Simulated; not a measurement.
# How long does PBE0 take for SiN2H7O?

SiN2H7O (SMILES N[SiH]([NH3+])O) has 11 atoms, and is taken here with a charge of +1 and with spin multiplicity 3, which need not be its ground state. A run at the PBE0/def2-TZVPD level (220 basis functions) took 34 s, on 2 threads of an Arm Neoverse V2.

Neighbour distances include: Si–O 1.63 Å, Si–N 1.68 to 1.91 Å, Si–H 1.47 Å, O–H 0.96 Å. Single point, computed with an electronic-structure code. Settings: def2-TZVPD (220 functions); unrestricted. PBE0 took 34 s on 2 threads of an Arm Neoverse V2. Result: energy −477.81992 hartree.

Another geometry was used too. Neighbour distances include: Si–O 1.60 Å, Si–N 1.70 to 1.91 Å, Si–H 1.44 Å, O–H 0.95 Å. Single point, computed with an electronic-structure code. Settings: def2-SVP (95 functions); unrestricted; no search from other starts. r²SCAN-D4 took 3.6 s on 2 threads of an Arm Neoverse V2. Result: energy −477.68790 hartree.

The PBE0/def2-TZVPD run was launched with `dft run input.yaml --threads 2 --pin off --max-ram 4350MiB --events-out events.jsonl --progress --plain --runs-dir runs`.

Each time is the wall time of a single run on a host shared with other jobs, which makes it rough. The times of the program are those of a development build of December 2026. Unless noted, its times include a search for a lower state from other starts. The results hold for the settings shown, and need not be converged.
